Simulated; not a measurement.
# C4H9GaS at 3 levels of theory: results, times and hardware

C4H9GaS (SMILES C=C[CH2][Ga]([CH3])[SH]) has 15 atoms, and is taken here as neutral and with spin multiplicity 1. A run at the CCSD(T)/def2-SVP level (151 basis functions) needed 52 s, on 2 threads of an Intel Xeon at 2.7 GHz.

Neighbour distances include: Ga–S 2.22 Å, Ga–C 1.98 to 2.01 Å, C–C 1.34 to 1.49 Å, S–H 1.36 Å. Single points, computed with an electronic-structure code. Hardware for each run: 2 threads of an Intel Xeon at 2.7 GHz.
- MP2 (def2-TZVPP, 340 functions; 18 frozen orbitals): 21 s; energy −2478.67302 hartree, correlation energy −1.08778 hartree
- CCSD(T) (def2-SVP, 151 functions; 18 frozen orbitals): 52 s; energy −2478.02129 hartree, correlation energy −0.99398 hartree

No cost ratio is given, since the runs differ in settings.

Another geometry was used too. Neighbour distances include: Ga–S 2.24 Å, Ga–C 2.05 to 2.10 Å, C–C 1.33 to 1.48 Å, S–H 1.33 Å. Single point, run with an electronic-structure code. Settings: def2-SVP (151 functions); no search from other starts. r²SCAN-D4 took 3.3 s on 2 threads of an Intel Xeon at 2.7 GHz. Result: energy −2480.28883 hartree, HOMO–LUMO gap 4.44 eV.

The CCSD(T)/def2-SVP run was launched with `dft run input.yaml --threads 2 --pin off --max-ram 5220MiB --events-out events.jsonl --progress --plain --runs-dir runs`.

Times are wall-clock times, each measured once on a host shared with other jobs, which makes it rough. The times of the program are those of a development build of December 2026. Unless noted, its times include a search for a lower state from other starts. The results hold for the settings shown, and need not be converged.
